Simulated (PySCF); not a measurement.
# The cost of calculations on C7H10O3

C7H10O3 (SMILES C=CCOC(=O)OC=CC) has 20 atoms, and is taken here as neutral and with spin multiplicity 1. An NMR calculation at the PBE0/6-31G* level (160 basis functions) finished in 18 s in PySCF, on 1 thread of an Intel Xeon 6975P-C (Granite Rapids).

Neighbour distances: C–O 1.20 to 1.43 Å, C–C 1.32 to 1.50 Å, C–H 1.08 to 1.09 Å. NMR calculation, run with PySCF 2.14.0 (with in-house routines). Settings: 6-31G* (160 functions); density fitting. PBE0 took 18 s on 1 thread of an Intel Xeon 6975P-C (Granite Rapids). Result: mean C shielding 95.5 ppm, mean H shielding 27.98 ppm, HOMO–LUMO gap 7.08 eV.

Another geometry was used too. Neighbour distances: C–O 1.20 to 1.43 Å, C–C 1.32 to 1.50 Å, C–H 1.08 to 1.10 Å. NMR calculation, run with PySCF 2.14.0 (with in-house routines). Settings: def2-SVP (190 functions); density fitting. BLYP took 29 s on 1 thread of an Intel Xeon 6975P-C (Granite Rapids). Result: mean C shielding 87.0 ppm, mean H shielding 27.40 ppm, HOMO–LUMO gap 4.79 eV.

Times are wall-clock times, each measured once on a shared host, where other jobs can slow it. Results belong to these settings; their convergence is not shown here.
